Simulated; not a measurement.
# The cost of calculations on TaZn3

The system is a crystal of composition TaZn3. A relaxation of cell and atoms at the r²SCAN level (4 atoms, 16×16×16 k mesh) finished in 4.2 min, on 1 thread of an Arm Neoverse V2.

Starting cell: 4 atoms, space group I4/mmm, edges of 4.844 Å, angles of 132.7°, 132.7° and 69.1°, 15.05 Å³ per atom. Relaxation of cell and atoms, computed with an electronic-structure code. Further output: fields on a grid. Settings: plane waves to 500 eV with PAW; a 16×16×16 k mesh; no spin polarisation. r²SCAN took 4.2 min on 1 thread of an Arm Neoverse V2. Result: relaxed volume 15.06 Å³/atom, no gap.

Starting cell: 4 atoms, space group I4/mmm, edges of 4.962 Å, angles of 135.6°, 135.6° and 64.7°, 14.77 Å³ per atom. Relaxation of cell and atoms, run with an electronic-structure code. Settings: plane waves to 420 eV with PAW; a 6×6×6 k mesh; no spin polarisation. PBE took 35 s on 1 thread of an Intel Xeon Platinum 8259CL (Cascade Lake). Result: relaxed volume 15.55 Å³/atom, no gap.

The r²SCAN run was launched with `dft run input.yaml --threads 1 --pin off --max-ram 2560MiB --backend cpu --events-out ev --progress --plain --runs-dir out`.

Each time is the wall time of a single run on a shared host, where other jobs can slow it. The program was a development build of December 2026, and later builds may differ in speed. Results belong to these settings; their convergence is not shown here.
